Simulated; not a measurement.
# The cost of calculations on W31BiS64

The system is a supercell of composition W31BiS64. A run at the HSE06 level (96 atoms, 1×1×1 shifted k mesh) finished in 3.4 min, on one NVIDIA H100 GPU and 5 threads of an AMD EPYC 7R13 (Zen 3), building on an earlier run. Every run below took under five minutes.

Cell: 96 atoms, edges of 12.508, 12.508 and 12.165 Å, angles of 90°, 90° and 120°, 17.17 Å³ per atom. Single points with forces, computed with an electronic-structure code. Settings: spin-polarised; total moment held. Each one ran with one NVIDIA H100 GPU and 5 threads of an AMD EPYC 7R13 (Zen 3).
- PBE (plane waves to 420 eV with PAW (an earlier set); 2×2×2 shifted mesh; started from an earlier run; also populations, field gradients and analysis of states): 53 s; gap 0.02 eV, largest force 0.181 eV/Å, net moment 1.00 μB
- r²SCAN (plane waves to 500 eV with PAW (an earlier set); 1×1×1 shifted mesh): 21 s; gap 0.17 eV, largest force 0.319 eV/Å, net moment 1.00 μB
- HSE06 (plane waves to 420 eV with PAW (an earlier set); 1×1×1 shifted mesh; started from an earlier run; also populations, field gradients and analysis of states): 3.4 min; largest force 0.587 eV/Å

No ratio to PBE is drawn for r²SCAN or HSE06, since the runs differ in settings. At one k point in this cell, the results of HSE06 may be off.

Times are wall-clock times, each measured once on a shared host, where other jobs can slow it. Other jobs may have used the GPU too. The times of the program are those of a development build of December 2026. With spin, its times can include a search for a lower state. Gaps lie between the cell's highest filled and lowest empty level on the k mesh. Results belong to these settings; their convergence is not shown here.
